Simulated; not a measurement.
# The cost of calculations on RhSnO3

The system is a crystal of composition RhSnO3. A run at the r²SCAN level (10 atoms, 8×8×4 k mesh) took 16 min, on 1 thread of an Intel Xeon at 2.5 GHz (Skylake/Cascade Lake).

Cell: 10 atoms, space group Cc, edges of 4.039, 4.039 and 7.966 Å, angles of 91.5°, 91.5° and 87.2°, 12.97 Å³ per atom. Single points with forces, stress, bands on a path, DOS, Bader charges and populations, computed with an electronic-structure code. Settings: an 8×8×4 k mesh; no spin polarisation. Hardware for each run: 1 thread of an Intel Xeon at 2.5 GHz (Skylake/Cascade Lake).

| Method | Basis | Gap (eV) | Pressure (GPa) | Largest force (eV/Å) | Wall time | Notes |
| --- | --- | --- | --- | --- | --- | --- |
| PBE | PAW, 420 eV | none | 0.0 | 0.004 | 10 min |  |
| r²SCAN | PAW, 500 eV | none | −5.7 | 0.491 | 16 min | also fields on a grid |

No cost ratio is given, since the runs differ in settings.

The r²SCAN run was launched with `dft run input.yaml --threads 1 --pin off --max-ram 2560MiB --backend cpu --events-out ev --progress --plain --runs-dir out`.

Times are wall-clock times, each measured once on a shared host, where other jobs can slow it. The program was a development build of December 2026, and later builds may differ in speed. Results belong to these settings; their convergence is not shown here.
